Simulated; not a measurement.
# C4H5BO: results and run times by method

C4H5BO (SMILES OC1=CC=CB1) has 11 atoms, and is taken here as neutral and with spin multiplicity 1. A run at the r²SCAN-D4/def2-SVP level (109 basis functions) needed 1.9 s, on 2 threads of an Intel Xeon Platinum 8259CL (Cascade Lake). Every run below took under ten seconds.

Neighbour distances include: C–O 1.35 Å, C–C 1.34 to 1.47 Å, B–C 1.55 to 1.61 Å, O–H 0.97 Å. Single points, run with an electronic-structure code. Each run used 2 threads of an Intel Xeon Platinum 8259CL (Cascade Lake).

| Method | Basis | Energy (hartree) | HOMO–LUMO gap (eV) | Wall time | Notes |
| --- | --- | --- | --- | --- | --- |
| r²SCAN-D4 | def2-SVP (109 functions) | −255.09589 | 1.45 | 1.9 s | no search from other starts |
| HF | STO-3G (35 functions) | −250.65758 | – | 0.26 s |  |

No ratio is drawn from the two times, since the runs differ in settings.

The r²SCAN-D4/def2-SVP run was launched with `dft run input.yaml --threads 2 --pin off --max-ram 5220MiB --events-out events.jsonl --progress --plain --runs-dir runs`.

Each time is the wall time of a single run on a shared host, where other jobs can slow it. The program was a development build of December 2026, and later builds may differ in speed. Unless noted, its times include a search for a lower state from other starts. The results hold for the settings shown, and need not be converged.
